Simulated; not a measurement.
# What HF and r²SCAN cost for BGeSiF2

BGeSiF2 (SMILES B#[Si][Ge]([F])[F]) has 5 atoms, and is taken here as neutral and with spin multiplicity 2. A run at the r²SCAN-D4/def2-SVP level (92 basis functions) took 21 s, on 2 threads of an Arm Neoverse V2.

Neighbour distances: Ge–Si 2.60 Å, Ge–F 1.90 to 1.91 Å, B–Si 1.87 Å. Single points, run with an electronic-structure code. Settings: unrestricted. Each one ran with 2 threads of an Arm Neoverse V2.

| Method | Basis | Energy (hartree) | Wall time | Notes |
| --- | --- | --- | --- | --- |
| r²SCAN-D4 | def2-SVP (92 functions) | −2590.22877 | 21 s | no search from other starts |
| HF | STO-3G (42 functions) | −2557.51927 | 5.4 s |  |

No ratio is drawn from the two times, since the runs differ in settings. ⟨S²⟩ of the unrestricted determinant reaches 1.76, against 0.75 for a pure spin state.

The r²SCAN-D4/def2-SVP run was launched with `dft run input.yaml --threads 2 --pin off --max-ram 4350MiB --events-out events.jsonl --progress --plain --runs-dir runs`.

Each time is the wall time of a single run on a shared host, where other jobs can slow it. The program was a development build of December 2026, and later builds may differ in speed. Unless noted, its times include a search for a lower state from other starts. Results belong to these settings; their convergence is not shown here.
